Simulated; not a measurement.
# C6H16Cl2HfN2: results and run times by method

C6H16Cl2HfN2 has 27 atoms, and is taken here as neutral and with spin multiplicity 1. A run at the CCSD(T)/def2-TZVPP level (612 basis functions) finished in 1.8 min, on one NVIDIA H100 GPU and 11 threads of an AMD EPYC 7R13 (Zen 3). Every run below took under five minutes.

Neighbour distances include: Hf–Cl 2.37 Å, Hf–N 2.01 Å, C–N 1.45 to 1.46 Å, C–C 1.52 Å. Single points, run with an electronic-structure code. Settings: core potential. Hardware for each run: one NVIDIA H100 GPU and 11 threads of an AMD EPYC 7R13 (Zen 3).

| Method | Basis | Energy (hartree) | Correlation energy (hartree) | HOMO–LUMO gap (eV) | Dipole (D) | Wall time | Notes |
| --- | --- | --- | --- | --- | --- | --- | --- |
| BLYP-D4 | def2-TZVPP (612 functions) | −1316.45998 | – | 3.93 | – | 9.5 s |  |
| revPBE-D4 | def2-TZVPP (612 functions) | −1316.45656 | – | 3.96 | – | 7.0 s |  |
| B97M-V | def2-TZVPP (612 functions) | −1316.39083 | – | 4.50 | – | 7.5 s |  |
| r²SCAN-D4 | def2-TZVPP (612 functions) | −1316.38655 | – | 4.40 | 3.76 | 7.0 s | also forces |
| HSE06-D4 | def2-TZVPP (612 functions) | −1315.86858 | – | 5.32 | – | 14 s |  |
| PBE0-D4 | def2-TZVPP (612 functions) | −1315.90752 | – | 6.09 | – | 8.0 s |  |
| r²SCANh-D4 | def2-TZVPP (612 functions) | −1316.35258 | – | 5.20 | – | 11 s |  |
| PBE-QIDH | def2-TZVPP (612 functions) | −1315.60060 | – | – | – | 11 s | 18 frozen orbitals |
| MP2 | def2-QZVPP (1157 functions) | −1314.73575 | −2.37057 | – | – | 27 s | 18 frozen orbitals |
| RPA@PBE | def2-TZVPP (612 functions) | −1315.73243 | −3.54121 | – | – | 10 s | 18 frozen orbitals |
| CCSD(T) | def2-TZVPP (612 functions) | −1314.70452 | −2.38122 | – | – | 1.8 min | 18 frozen orbitals |

No ratio to BLYP-D4/def2-TZVPP is drawn for the higher levels, because of different settings or a GPU on a shared host.

The CCSD(T)/def2-TZVPP run was launched with `dft run in.yaml --threads 11 --pin off --events-out ev --progress --plain --max-ram 174080MiB --backend cuda --devices 0, --max-vram 75GiB`.

Each time is the wall time of a single run on a host shared with other jobs, which makes it rough. The program was a development build of December 2026, and later builds may differ in speed. Unless noted, its times include a search for a lower state from other starts. The results hold for the settings shown, and need not be converged.
